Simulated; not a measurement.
# NaInNH2I: results and run times by method

NaInNH2I has 6 atoms, and is taken here as neutral and with spin multiplicity 1. A run at the r²SCAN-D4/def2-SVP level (91 basis functions) needed 6.0 s, on 1 thread of an Intel Xeon at 2.5 GHz (Skylake/Cascade Lake). Every run below took under ten seconds.

Neighbour distances: In–I 2.76 Å, Na–In 3.45 Å, In–N 1.92 Å, Na–N 2.08 Å. No bond of normal length joins NaInNI, H and H, which come within 0.81 Å. Single points, run with an electronic-structure code. Each run used 1 thread of an Intel Xeon at 2.5 GHz (Skylake/Cascade Lake).
- r²SCAN-D4 (def2-SVP, 91 functions; no search from other starts; core potential): 6.0 s; energy −706.05709 hartree
- HF (STO-3G, 70 functions): 7.8 s; energy −12748.23581 hartree

No cost ratio is given, since the runs differ in settings.

The r²SCAN-D4/def2-SVP run was launched with `dft run input.yaml --threads 1 --pin off --max-ram 2610MiB --events-out events.jsonl --progress --plain --runs-dir runs`.

Times are wall-clock times, each measured once on a shared host, where other jobs can slow it. The program was a development build of December 2026, and later builds may differ in speed. Unless noted, its times include a search for a lower state from other starts. Results belong to these settings; their convergence is not shown here.
